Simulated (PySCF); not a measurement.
The cost of calculations on C3H6AgS2

C3H6AgS2 has 12 atoms, and is taken here with a charge of +1 and with spin multiplicity 1. A run at the PBE0-D3(BJ)/def2-TZVP level (243 basis functions) finished in 17 s in PySCF, on 1 thread of an AMD EPYC 7B13 (Zen 3). Every run below took under five minutes.

Neighbour distances include: Ag–S 2.45 Å, S–S 2.11 Å, C–S 1.82 to 1.86 Å, C–C 1.52 Å. Single points, run with PySCF 2.14.0 (with in-house routines). Settings: def2-TZVP (243 functions); density fitting; core potential. Each one ran with 1 thread of an AMD EPYC 7B13 (Zen 3).

Method       Energy (hartree)  HOMO–LUMO gap (eV)  Wall time
PBE-D3(BJ)   −1060.68019       1.63                48 s
TPSS-D3(BJ)  −1061.18635       1.82                60 s
PBE0-D3(BJ)  −1060.74297       3.43                17 s

With matching settings and hardware, PBE0-D3(BJ) took about 0.36 times as long as PBE-D3(BJ). A ratio under one can come from fewer iterations or a quieter host. No ratio to PBE-D3(BJ) is drawn for TPSS-D3(BJ), since the runs differ in settings.

Each time is the wall time of a single run on a host shared with other jobs, which makes it rough. The results hold for the settings shown, and need not be converged.
